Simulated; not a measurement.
# C4H5F4N: results and run times by method

C4H5F4N (SMILES CN=C(CF)C(F)(F)F) has 14 atoms, and is taken here as neutral and with spin multiplicity 1. A run at the CCSD(T)/def2-SVP level (151 basis functions) finished in 2.2 min, on 2 threads of an Arm Neoverse V2. Every run below took under five minutes.

Neighbour distances: C–F 1.35 to 1.39 Å, C–N 1.28 to 1.44 Å, C–C 1.51 to 1.54 Å, C–H 1.11 Å. Single points, run with an electronic-structure code. Hardware for each run: 2 threads of an Arm Neoverse V2.

| Method | Basis | Energy (hartree) | Correlation energy (hartree) | Wall time | Notes |
| --- | --- | --- | --- | --- | --- |
| MP2 | def2-TZVPP (349 functions) | −608.65557 | −1.84491 | 24 s | 9 frozen orbitals |
| CCSD(T) | def2-SVP (151 functions) | −607.59803 | −1.52139 | 2.2 min | 9 frozen orbitals |

No cost ratio is given, since the runs differ in settings.

Another geometry was used too. Neighbour distances: C–F 1.34 to 1.36 Å, C–N 1.25 to 1.42 Å, C–C 1.50 to 1.54 Å, C–H 1.09 to 1.10 Å. Single point, run with an electronic-structure code. Settings: def2-SVP (151 functions); no search from other starts. r²SCAN-D4 took 4.2 s on 2 threads of an Arm Neoverse V2. Result: energy −608.77968 hartree.

The CCSD(T)/def2-SVP run was launched with `dft run input.yaml --threads 2 --pin off --max-ram 5220MiB --events-out events.jsonl --progress --plain --runs-dir runs`.

Each time is the wall time of a single run on a shared host, where other jobs can slow it. The program was a development build of December 2026, and later builds may differ in speed. Unless noted, its times include a search for a lower state from other starts. Results belong to these settings; their convergence is not shown here.
